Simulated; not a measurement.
The cost of calculations on Ti4O5

The system is a crystal of composition Ti4O5. A relaxation of cell and atoms at the r²SCAN level (9 atoms, 10×10×10 k mesh) finished in 5.3 min, on 2 threads of an Intel Xeon at 2.5 GHz (Skylake/Cascade Lake). Every run below took under ten minutes.

Starting cell: 9 atoms, space group I4/m, edges of 5.115 Å, angles of 99.5°, 99.5° and 132.1°, 10.08 Å³ per atom. Relaxations of cell and atoms, computed with an electronic-structure code. Settings: a 10×10×10 k mesh; no spin polarisation. Each one ran with 2 threads of an Intel Xeon at 2.5 GHz (Skylake/Cascade Lake).

Method  Basis        Relaxed volume (Å³/atom)  Gap (eV)  Wall time
PBE     PAW, 420 eV  10.19                     none      4.8 min
PBEsol  PAW, 420 eV  9.81                      none      5.6 min
r²SCAN  PAW, 500 eV  10.01                     none      5.3 min

No ratio to PBE is drawn for r²SCAN, since the runs differ in settings.

The r²SCAN run was launched with:
    dft run input.yaml --threads 2 --pin off --max-ram 5120MiB --backend cpu --events-out ev --progress --plain --runs-dir out

Times are wall-clock times, each measured once on a host shared with other jobs, which makes it rough. The times of the program are those of a development build of December 2026. The results hold for the settings shown, and need not be converged.
